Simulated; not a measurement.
# Timings for CoSn2: PBE and r²SCAN

The system is a crystal of composition CoSn2. A relaxation of cell and atoms at the r²SCAN level (6 atoms, 4×4×4 k mesh) finished in 88 s, on 1 thread of an Intel Xeon 6975P-C (Granite Rapids).

Starting cell: 6 atoms, space group Fd-3m, edges of 5.397 Å, angles of 60°, 18.52 Å³ per atom. Relaxations of cell and atoms, computed with an electronic-structure code. Further output: populations. Settings: a 4×4×4 k mesh; spin-polarised. Each run used 1 thread of an Intel Xeon 6975P-C (Granite Rapids).

| Method | Basis | Relaxed volume (Å³/atom) | Gap (eV) | Net moment (μB) | Wall time |
| --- | --- | --- | --- | --- | --- |
| PBE | PAW, 420 eV | 24.69 | none | 3.26 | 34 s |
| r²SCAN | PAW, 500 eV | 24.59 | none | 3.60 | 88 s |

No ratio is drawn from the two times, since the runs differ in settings.

The r²SCAN run was launched with `dft run input.yaml --threads 1 --pin off --max-ram 3072MiB --backend cpu --events-out ev --progress --plain --runs-dir out`.

Each time is the wall time of a single run on a host shared with other jobs, which makes it rough. The program was a development build of December 2026, and later builds may differ in speed. Some runs may not have reached the lowest state. Results belong to these settings; their convergence is not shown here.
